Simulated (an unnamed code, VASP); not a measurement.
# What r²SCAN cost for LaRu2Al2B

The system is a slab of composition LaRu2Al2B. A relaxation of the atoms at the r²SCAN level (6 atoms, 5×4×1 shifted k mesh) finished in 7.5 min in the unnamed code, on 2 threads of an Intel Xeon 6975P-C (Granite Rapids), building on an earlier run.

Starting cell: 6 atoms, edges of 4.110, 4.212 and 20.904 Å, angles of 90°, 90° and 88°. Relaxation of the atoms, run with the unnamed code. Further output: DOS, populations and fields on a grid. Settings: plane waves to 500 eV with PAW; a 5×4×1 shifted k mesh; spin-polarised; started from an earlier run. r²SCAN took 7.5 min on 2 threads of an Intel Xeon 6975P-C (Granite Rapids). Result: gap 0.41 eV.

Another structure of this composition: 6 atoms, edges of 4.178, 4.144 and 14.583 Å, angles of 90°, 90° and 89.8°. Single point with forces and stress, computed with VASP 6.6.1. Settings: plane waves to 520 eV with PAW (Al, B, La, Ru_pv); a 4×4×1 k mesh; no spin polarisation; PBE, with 1 MPI rank on an Intel Xeon 6975P-C (Granite Rapids). Result: no gap, largest force 3.749 eV/Å.

The forces show that the atoms are well away from equilibrium.

The r²SCAN run was launched with `dft run input.yaml --threads 2 --pin off --max-ram 4096MiB --backend cpu --events-out ev --progress --plain --runs-dir out`.

Times are wall-clock times, each measured once on a shared host, where other jobs can slow it. The times of the unnamed code are those of a development build of December 2026. Gaps lie between the cell's highest filled and lowest empty level on the k mesh. Some runs may not have reached the lowest state. Results belong to these settings; their convergence is not shown here.
